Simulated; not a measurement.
# The cost of calculations on C3MgN

C3MgN (SMILES N#CC#[C][Mg]) has 5 atoms, and is taken here as neutral and with spin multiplicity 2. A geometry optimisation at the MP2/def2-TZVPP level (156 basis functions) took 3.0 min, on 2 threads of an Arm Neoverse V2.

Neighbour distances at the start: Mg–C 2.08 Å, C–N 1.18 Å, C–C 1.25 to 1.37 Å. Geometry optimisations, run with an electronic-structure code. Settings: unrestricted.

| Method | Basis | Energy (hartree) | Dipole (D) | Wall time | Hardware | Notes |
| --- | --- | --- | --- | --- | --- | --- |
| PBE-D4 | def2-SVP (74 functions) | −368.52918 | 5.95 | 10 s | 2 threads, Arm Neoverse V2 |  |
| r²SCAN-D4 | def2-TZVPP (156 functions) | −368.98951 | 6.47 | 55 s | 4 threads, Intel Xeon at 2.5 GHz (Skylake/Cascade Lake) |  |
| HF | 6-31G* (79 functions) | −367.58144 | 6.39 | 9.2 s | 2 threads, Arm Neoverse V2 |  |
| B3LYP-D4 | def2-TZVPP (156 functions) | −369.14172 | 6.59 | 45 s | 4 threads, Intel Xeon at 2.5 GHz (Skylake/Cascade Lake) |  |
| PBE0-D4 | def2-TZVPP (156 functions) | −368.80172 | 6.44 | 37 s | 2 threads, Arm Neoverse V2 |  |
| B2PLYP | def2-TZVPP (156 functions) | −368.91889 | – | 97 s | 4 threads, Intel Xeon Platinum 8375C (Ice Lake) | 5 frozen orbitals |

No ratio to PBE-D4/def2-SVP is drawn for the higher levels, since the runs differ in hardware or settings. ⟨S²⟩ of the unrestricted determinant reaches 1.24, against 0.75 for a pure spin state.

Neighbour distances at the start: Mg–C 2.06 Å, C–N 1.16 Å, C–C 1.22 to 1.37 Å. Geometry optimisation, run with an electronic-structure code. Settings: def2-TZVPP (156 functions); unrestricted. MP2 (5 frozen orbitals) took 3.0 min on 2 threads of an Arm Neoverse V2. Result: energy −368.44142 hartree, correlation energy −0.78776 hartree.

The MP2/def2-TZVPP run was launched with `dft run input.yaml --threads 2 --pin off --max-ram 5120MiB --backend cpu --events-out ev --progress --plain --runs-dir out`.

Each time is the wall time of a single run on a shared host, where other jobs can slow it. The program was a development build of December 2026, and later builds may differ in speed. Unless noted, its times include a search for a lower state from other starts. Results belong to these settings; their convergence is not shown here.
